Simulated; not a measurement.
# Timings for ThNi2B2C: BLYP and r²SCAN

The system is a crystal of composition ThNi2B2C. A relaxation at fixed volume at the r²SCAN+rVV10 level (6 atoms, 10×10×10 k mesh) finished in 77 s, on 8 threads of an Arm Neoverse V1, building on an earlier run.

Starting cell: 6 atoms, space group I4/mmm, edges of 5.691 Å, angles of 142°, 142° and 54.8°, 11.56 Å³ per atom. Relaxations at fixed volume, run with an electronic-structure code. Further output: populations. Settings: a 10×10×10 k mesh; spin-polarised; started from an earlier run. Each run used 8 threads of an Arm Neoverse V1.

| Method | Basis | Gap (eV) | Wall time |
| --- | --- | --- | --- |
| BLYP-D3(BJ) | PAW, 420 eV | none | 36 s |
| r²SCAN+rVV10 | PAW, 500 eV | none | 77 s |

No cost ratio is given, since the runs differ in settings.

The r²SCAN+rVV10 run was launched with `dft run input.yaml --threads 8 --pin off --max-ram 12288MiB --backend cpu --events-out ev --progress --plain --runs-dir out`.

Each time is the wall time of a single run on a host shared with other jobs, which makes it rough. The times of the program are those of a development build of December 2026. With spin, its times can include a search for a lower state. Some runs may not have reached the lowest state. Results belong to these settings; their convergence is not shown here.
